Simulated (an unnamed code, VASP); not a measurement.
# What PBE and HSE06 cost for AlB3Sb4

The system is a crystal of composition AlB3Sb4. A run at the HSE06 level (8 atoms, 4×2×2 k mesh) needed 3.7 min in the unnamed code, on 4 threads of an Intel Xeon at 2.5 GHz (Skylake/Cascade Lake).

Cell: 8 atoms, space group Amm2, edges of 3.865, 6.786 and 6.786 Å, angles of 70.3°, 90° and 90°, 20.95 Å³ per atom. Single points with forces, stress and bands on a path, computed with the unnamed code. Settings: no spin polarisation. Hardware for each run: 4 threads of an Intel Xeon at 2.5 GHz (Skylake/Cascade Lake).

| Method | Basis | k mesh | Gap (eV) | Pressure (GPa) | Largest force (eV/Å) | Wall time |
| --- | --- | --- | --- | --- | --- | --- |
| PBE | PAW, 420 eV | 6×4×4 | 0.07 | 1.2 | 0.136 | 25 s |
| r²SCAN | PAW, 500 eV | 6×4×4 | 0.20 | 0.0 | 0.001 | 22 s |
| HSE06 | PAW, 420 eV | 4×2×2 | 0.60 | −1.1 | 0.165 | 3.7 min |

No ratio to PBE is drawn for r²SCAN or HSE06, since the runs differ in settings.

Starting cell: 8 atoms, space group Amm2, edges of 3.882, 6.820 and 6.820 Å, angles of 70.4°, 90° and 90°, 21.25 Å³ per atom. Relaxation of cell and atoms, run with VASP 6.6.1. Settings: plane waves to 550 eV with PAW (Al, B, Sb); a 6×4×4 k mesh; no spin polarisation; r²SCAN. Result: relaxed volume 21.03 Å³/atom, gap 0.20 eV.

r²SCAN includes a first relaxation with PBE.

The HSE06 run was launched with `dft run input.yaml --threads 4 --pin off --max-ram 6451MiB --backend cpu --events-out ev --progress --plain --runs-dir out`.

Times are wall-clock times, each measured once on a shared host, where other jobs can slow it. The unnamed code was a development build of December 2026, and later builds may differ in speed. Gaps are read on the k mesh, which can miss the band edges. The results hold for the settings shown, and need not be converged.
